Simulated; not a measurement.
# Timings for NaBH2: PBE, CCSD(T) and more

NaBH2 has 4 atoms, and is taken here as neutral and with spin multiplicity 1. A run at the CCSD(T)/def2-QZVPP level (175 basis functions) took 17 s, on 1 thread of an Arm Neoverse V2. Every run below took under five minutes.

Neighbour distances: Na–B 2.46 Å, B–H 1.20 Å. Single points, run with an electronic-structure code. Settings: def2-QZVPP (175 functions). Each run used 1 thread of an Arm Neoverse V2.

| Method | Energy (hartree) | Correlation energy (hartree) | Wall time | Notes |
| --- | --- | --- | --- | --- |
| BLYP | −188.23001 | – | 25 s | unrestricted |
| PBE | −188.07866 | – | 25 s | unrestricted |
| B97M-V | −188.21227 | – | 82 s | unrestricted |
| r²SCAN | −188.19651 | – | 30 s | unrestricted |
| HF | −187.60942 | – | 13 s | unrestricted |
| B3LYP | −188.26541 | – | 18 s | unrestricted |
| PBE0 | −188.09903 | – | 20 s | unrestricted |
| ωB97M-V | −188.19281 | – | 69 s | unrestricted |
| B2PLYP | −188.08965 | – | 32 s | 6 frozen orbitals; unrestricted |
| CCSD(T) | −187.73275 | −0.15700 | 17 s | 6 frozen orbitals |

No ratio to PBE is drawn for the higher levels, because of different settings or searches for a lower state. ⟨S²⟩ of the unrestricted determinant reaches 0.97, against 0.00 for a pure spin state.

The CCSD(T) run was launched with `dft run in.yaml --threads 1 --pin off --events-out ev --progress --plain --max-ram 2393MiB`.

Times are wall-clock times, each measured once on a shared host, where other jobs can slow it. The times of the program are those of a development build of December 2026. Unless noted, its times include a search for a lower state from other starts. Results belong to these settings; their convergence is not shown here.
